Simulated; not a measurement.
# What LDA and CCSD(T) cost for CH3ClF2SeZr

CH3ClF2SeZr has 9 atoms, and is taken here as neutral and with spin multiplicity 1. A run at the CCSD(T)/def2-TZVPP level (281 basis functions) needed 8.5 s, on one NVIDIA H100 GPU and 2 threads of an AMD EPYC 7R13 (Zen 3). Every run below took under ten seconds.

Neighbour distances include: Zr–Se 2.53 Å, Zr–Cl 2.35 Å, Zr–F 1.89 Å, Zr–C 3.11 Å. Single points, run with an electronic-structure code. Settings: core potential. Each one ran with one NVIDIA H100 GPU and 2 threads of an AMD EPYC 7R13 (Zen 3).

| Method | Basis | Energy (hartree) | Correlation energy (hartree) | HOMO–LUMO gap (eV) | Dipole (D) | Wall time | Notes |
| --- | --- | --- | --- | --- | --- | --- | --- |
| LDA | def2-TZVPP (281 functions) | −3142.18211 | – | 3.32 | – | 3.8 s |  |
| revPBE-D4 | def2-TZVPP (281 functions) | −3148.53362 | – | 3.44 | – | 2.5 s |  |
| B97M-V | def2-TZVPP (281 functions) | −3148.22142 | – | 3.89 | – | 3.0 s |  |
| r²SCAN-D4 | def2-TZVPP (281 functions) | −3148.72230 | – | 3.82 | 1.77 | 2.6 s | also forces |
| HSE06-D4 | def2-TZVPP (281 functions) | −3148.13891 | – | 4.59 | – | 5.5 s |  |
| PBE0-D4 | def2-TZVPP (281 functions) | −3148.15534 | – | 5.35 | – | 2.1 s |  |
| ωB97M-V | def2-TZVPP (281 functions) | −3148.52338 | – | – | – | 3.3 s |  |
| PBE-QIDH | def2-TZVPP (281 functions) | −3147.66232 | – | – | – | 2.7 s | 17 frozen orbitals |
| MP2 | def2-QZVPP (501 functions) | −3146.79177 | −1.92354 | – | – | 5.5 s | 17 frozen orbitals |
| RPA@PBE | def2-TZVPP (281 functions) | −3146.96186 | −2.27319 | – | – | 3.9 s | 17 frozen orbitals |
| CCSD(T) | def2-TZVPP (281 functions) | −3146.36334 | −1.57070 | – | – | 8.5 s | 17 frozen orbitals |

No ratio to LDA/def2-TZVPP is drawn for the higher levels, because of different settings or a GPU on a shared host.

The CCSD(T)/def2-TZVPP run was launched with `dft run in.yaml --threads 2 --pin off --events-out ev --progress --plain --max-ram 22528MiB --backend cuda --devices 0, --max-vram 18GiB`.

Each time is the wall time of a single run on a host shared with other jobs, which makes it rough. Other jobs may have used the GPU too. The times of the program are those of a development build of December 2026. Unless noted, its times include a search for a lower state from other starts. Results belong to these settings; their convergence is not shown here.
